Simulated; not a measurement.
InH2O: results and run times by method

InH2O has 4 atoms, and is taken here with a charge of −1 and with spin multiplicity 1. A run at the B3LYP-D4/def2-TZVPPD level (130 basis functions) finished in 3.9 s, on 2 threads of an AMD EPYC 7R43 (Zen 3).

Neighbour distances: O–H 0.96 to 0.99 Å. No bond of normal length joins H2O and In, which come within 3.05 Å. Single points, computed with an electronic-structure code. Settings: def2-TZVPPD (130 functions); core potential. Hardware for each run: 2 threads of an AMD EPYC 7R43 (Zen 3).

Method     Energy (hartree)  HOMO–LUMO gap (eV)  Wall time
PBE-D4     −266.51627        –                   2.5 s
r²SCAN-D4  −266.61443        –                   5.0 s
B3LYP-D4   −266.67107        –                   3.9 s
PBE0-D4    −266.50780        1.08                4.9 s
ωB97M-V    −266.50561        –                   12 s

On like hardware and at like settings, r²SCAN-D4 took about 2.0 times as long as PBE-D4, and ωB97M-V about 4.8 times. The highest filled level lies above zero in at least one run, where the extra charge is then held only by the finite basis.

The B3LYP-D4 run was launched with:
    dft run in.yaml --threads 2 --pin off --events-out ev --progress --plain --max-ram 4352MiB

Each time is the wall time of a single run on a host shared with other jobs, which makes it rough. The times of the program are those of a development build of December 2026. Unless noted, its times include a search for a lower state from other starts. The results hold for the settings shown, and need not be converged.
